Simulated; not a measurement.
How long does CCSD(T) take for C2H5GeNa?

C2H5GeNa has 9 atoms, and is taken here as neutral and with spin multiplicity 1. A run at the CCSD(T)/def2-SVP level (100 basis functions) needed 18 s, on 2 threads of an Intel Xeon at 2.5 GHz (Skylake/Cascade Lake).

Neighbour distances include: Na–Ge 2.79 Å, Ge–C 1.87 Å, Na–C 2.52 to 2.70 Å, C–C 1.51 Å. Single points, run with an electronic-structure code. Hardware for each run: 2 threads of an Intel Xeon at 2.5 GHz (Skylake/Cascade Lake).

Method   Basis                       Energy (hartree)  Correlation energy (hartree)  Wall time  Notes
MP2      def2-TZVPP (212 functions)  −2316.62236       −0.78233                      12 s       12 frozen orbitals
CCSD(T)  def2-SVP (100 functions)    −2316.00900       −0.57754                      18 s       12 frozen orbitals

No cost ratio is given, since the runs differ in settings.

The CCSD(T)/def2-SVP run was launched with:
    dft run input.yaml --threads 2 --pin off --max-ram 4350MiB --events-out events.jsonl --progress --plain --runs-dir runs

Each time is the wall time of a single run on a shared host, where other jobs can slow it. The times of the program are those of a development build of December 2026. Unless noted, its times include a search for a lower state from other starts. The results hold for the settings shown, and need not be converged.
